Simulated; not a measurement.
# The cost of calculations on CH3BO2S

CH3BO2S has 8 atoms, and is taken here as neutral and with spin multiplicity 1. A run at the CCSD(T)/def2-TZVPP level (208 basis functions) needed 1.8 min, on 2 threads of an Arm Neoverse V1. Every run below took under five minutes.

Neighbour distances include: B–S 1.75 Å, C–O 1.20 to 1.35 Å, B–C 1.61 Å, S–H 1.35 Å. Single points, computed with an electronic-structure code. Each one ran with 2 threads of an Arm Neoverse V1.

| Method | Basis | Energy (hartree) | Correlation energy (hartree) | HOMO–LUMO gap (eV) | Dipole (D) | Wall time | Notes |
| --- | --- | --- | --- | --- | --- | --- | --- |
| BLYP-D4 | def2-TZVPP (208 functions) | −613.50283 | – | 3.12 | – | 2.9 s |  |
| revPBE-D4 | def2-TZVPP (208 functions) | −613.42030 | – | 3.07 | – | 2.8 s |  |
| B97M-V | def2-TZVPP (208 functions) | −613.39995 | – | 3.71 | – | 12 s |  |
| r²SCAN-D4 | def2-TZVPP (208 functions) | −613.39862 | – | 3.51 | 2.75 | 6.5 s | also forces |
| BHLYP-D4 | def2-TZVPP (208 functions) | −613.42554 | – | 8.14 | – | 3.7 s |  |
| HSE06-D4 | def2-TZVPP (208 functions) | −613.14150 | – | 4.74 | – | 3.9 s |  |
| PBE0-D4 | def2-TZVPP (208 functions) | −613.15956 | – | 5.53 | – | 3.6 s |  |
| PBE-QIDH | def2-TZVPP (208 functions) | −613.03369 | – | – | – | 7.0 s | 9 frozen orbitals |
| MP2 | def2-QZVPP (388 functions) | −612.67434 | −0.96651 | – | – | 22 s | 9 frozen orbitals |
| RPA@PBE | def2-TZVPP (208 functions) | −613.05003 | −1.42765 | – | – | 7.5 s | 9 frozen orbitals |
| CCSD(T) | def2-TZVPP (208 functions) | −612.65266 | −0.96542 | – | – | 1.8 min | 9 frozen orbitals |

On like hardware and at like settings, PBE-QIDH/def2-TZVPP took about 2.5 times as long as BLYP-D4/def2-TZVPP, RPA@PBE/def2-TZVPP about 2.6 times and CCSD(T)/def2-TZVPP about 38 times. No ratio to BLYP-D4/def2-TZVPP is drawn for r²SCAN-D4/def2-TZVPP or MP2/def2-QZVPP, since the runs differ in settings.

The CCSD(T)/def2-TZVPP run was launched with `dft run in.yaml --threads 2 --pin off --events-out ev --progress --plain --max-ram 4352MiB`.

Times are wall-clock times, each measured once on a host shared with other jobs, which makes it rough. The times of the program are those of a development build of December 2026. Unless noted, its times include a search for a lower state from other starts. Results belong to these settings; their convergence is not shown here.
